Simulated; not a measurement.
How long does HSE06 take for Cu31AlI32?

The system is a supercell of composition Cu31AlI32. A run at the HSE06 level (64 atoms, 1×1×1 shifted k mesh) took 65 s, on one NVIDIA GB200 GPU and 8 threads of an Arm Neoverse V2. Every run below took under five minutes.

Cell: 64 atoms, edges of 11.882 Å, angles of 90°, 26.21 Å³ per atom. Single points with forces, populations and analysis of states, run with an electronic-structure code. Settings: a 1×1×1 shifted k mesh; no spin polarisation; symmetry off. Each one ran with one NVIDIA GB200 GPU and 8 threads of an Arm Neoverse V2.

Method  Basis        Gap (eV)  Largest force (eV/Å)  Wall time
r²SCAN  PAW, 500 eV  1.99      0.114                 6.9 s
HSE06   PAW, 420 eV  2.69      0.300                 65 s

No ratio is drawn from the two times, since the runs differ in settings.

The HSE06 run was launched with:
    dft run in.yaml --threads 8 --pin off --max-ram 118750MiB --runs-dir r --events-out ev --progress --plain --backend cuda --devices 0, --max-vram 170GiB

Times are wall-clock times, each measured once on a shared host, where other jobs can slow it. Other jobs may have used the GPU too. The program was a development build of December 2026, and later builds may differ in speed. Gaps lie between the cell's highest filled and lowest empty level on the k mesh. The results hold for the settings shown, and need not be converged.
